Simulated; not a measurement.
# CoS2: results and run times by method

The system is a crystal of composition CoS2. A run at the r²SCAN level (3 atoms, 12×12×10 k mesh) took 21 s, on 1 thread of an Arm Neoverse V1. Every run below took under a minute.

Cell: 3 atoms, space group P-3m1, edges of 3.321, 3.321 and 4.859 Å, angles of 90°, 90° and 120°, 15.48 Å³ per atom. Single points with forces and stress, computed with an electronic-structure code. Settings: a 12×12×10 k mesh. Each run used 1 thread of an Arm Neoverse V1.

| Method | Basis | Gap (eV) | Pressure (GPa) | Largest force (eV/Å) | Wall time | Notes |
| --- | --- | --- | --- | --- | --- | --- |
| PBE | PAW, 420 eV | none | 0.0 | 0.002 | 40 s | spin-polarised; also populations |
| r²SCAN | PAW, 500 eV | none | −1.6 | 0.087 | 21 s | no spin polarisation |

No ratio is drawn from the two times, since the runs differ in settings.

Starting cell: 3 atoms, space group P-3m1, edges of 3.298, 3.298 and 4.875 Å, angles of 90°, 90° and 120°, 15.31 Å³ per atom. Relaxation of cell and atoms, computed with an electronic-structure code. Further output: fields on a grid. Settings: plane waves to 500 eV with PAW; a 12×12×10 k mesh; no spin polarisation. r²SCAN took 28 s on 1 thread of an Intel Xeon 6975P-C (Granite Rapids). Result: relaxed volume 15.31 Å³/atom, no gap.

The r²SCAN (single point) run was launched with `dft run input.yaml --threads 1 --pin off --max-ram 2560MiB --backend cpu --events-out ev --progress --plain --runs-dir out`.

Each time is the wall time of a single run on a shared host, where other jobs can slow it. The program was a development build of December 2026, and later builds may differ in speed. Some runs may not have reached the lowest state. Results belong to these settings; their convergence is not shown here.
